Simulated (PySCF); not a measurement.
# How long does PBE0 take for C6H6OS?

C6H6OS (SMILES CC(=O)c1cccs1) has 14 atoms, and is taken here as neutral and with spin multiplicity 1. An NMR calculation at the PBE0/pcSseg-2 level (379 basis functions) needed 93 s in PySCF, on 1 thread of an Intel Xeon Platinum 8488C (Sapphire Rapids).

Neighbour distances: C–S 1.70 to 1.72 Å, C–O 1.21 Å, C–C 1.37 to 1.50 Å, C–H 1.08 to 1.09 Å. NMR calculations, run with PySCF 2.14.0 (with in-house routines). Settings: pcSseg-2 (379 functions); density fitting. Each run used 1 thread of an Intel Xeon Platinum 8488C (Sapphire Rapids).

| Method | Mean C shielding (ppm) | Mean H shielding (ppm) | HOMO–LUMO gap (eV) | Wall time | Notes |
| --- | --- | --- | --- | --- | --- |
| KT3 | 60.7 | 26.60 | 3.36 | 2.1 min |  |
| B97-2 | 54.3 | 26.53 | 5.17 | 82 s |  |
| PBE0 | 52.3 | 26.38 | 5.46 | 93 s | also field gradients |
| ωB97X-D | 50.6 | 26.49 | 8.91 | 2.0 min |  |

On like hardware and at like settings, ωB97X-D took about as long as KT3. No ratio to KT3 is drawn for PBE0, since the runs differ in settings.

Times are wall-clock times, each measured once on a host shared with other jobs, which makes it rough. The results hold for the settings shown, and need not be converged.
